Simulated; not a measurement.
# Ca5Pb3S8: results and run times by method

The system is a periodic cell of composition Ca5Pb3S8. A run at the HSE06 level (64 atoms, 1×1×1 shifted k mesh) needed 24 s, on one NVIDIA GB200 GPU and 8 threads of an Arm Neoverse V2. Every run below took under a minute.

Cell: 64 atoms, edges of 11.498 Å, angles of 90°, 23.75 Å³ per atom. Single point with forces, populations and analysis of states, run with an electronic-structure code. Settings: plane waves to 420 eV with PAW; a 1×1×1 shifted k mesh; no spin polarisation; symmetry off. HSE06 took 24 s on one NVIDIA GB200 GPU and 8 threads of an Arm Neoverse V2. Result: gap 3.41 eV, largest force 0.030 eV/Å.

Starting cell: 64 atoms, edges of 11.469 Å, angles of 90°, 23.57 Å³ per atom. Relaxation of the atoms and part of the cell, computed with an electronic-structure code. Further output: populations. Settings: plane waves to 420 eV with PAW; a 1×1×1 shifted k mesh; no spin polarisation; symmetry off. PBEsol took 4.6 s on one NVIDIA GB200 GPU and 8 threads of an Arm Neoverse V2. Result: relaxed volume 23.75 Å³/atom, gap 2.66 eV.

The HSE06 run was launched with `dft run in.yaml --threads 8 --pin off --max-ram 118750MiB --runs-dir r --events-out ev --progress --plain --backend cuda --devices 0, --max-vram 170GiB`.

Times are wall-clock times, each measured once on a shared host, where other jobs can slow it. Other jobs may have used the GPU too. The program was a development build of December 2026, and later builds may differ in speed. Gaps are read on the k mesh, which can miss the band edges. Results belong to these settings; their convergence is not shown here.
